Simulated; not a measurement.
# K8Zn8HF24: results and run times by method

The system is a supercell of composition K8Zn8HF24 with a charge of +1 per cell. A run at the HSE06 level (41 atoms, 1×1×1 shifted k mesh) needed 89 s, on 7 threads of an Arm Neoverse V2. Every run below took under five minutes.

Starting cell: 41 atoms, edges of 8.105 Å, angles of 90°, 12.98 Å³ per atom. Relaxation of the atoms, run with an electronic-structure code. Further output: populations. Settings: plane waves to 420 eV with PAW; a 1×1×1 shifted k mesh; no spin polarisation; symmetry off. PBEsol took 45 s on 7 threads of an Arm Neoverse V2. Result: gap 4.72 eV.

Cell: 41 atoms, edges of 8.105 Å, angles of 90°, 12.98 Å³ per atom. Its atoms' positions may differ from those above. Single point with forces, populations and analysis of states, computed with an electronic-structure code. Settings: plane waves to 420 eV with PAW; a 1×1×1 shifted k mesh; no spin polarisation; symmetry off. HSE06 took 89 s on 7 threads of an Arm Neoverse V2. Result: gap 7.33 eV, largest force 0.423 eV/Å.

The HSE06 run was launched with `dft run in.yaml --threads 7 --pin off --max-ram 13300MiB --runs-dir r --events-out ev --progress --plain`.

Times are wall-clock times, each measured once on a shared host, where other jobs can slow it. The program was a development build of December 2026, and later builds may differ in speed. Gaps lie between the cell's highest filled and lowest empty level on the k mesh. The 1×1×1 mesh is coarse, and a denser one would cost more. Results belong to these settings; their convergence is not shown here.
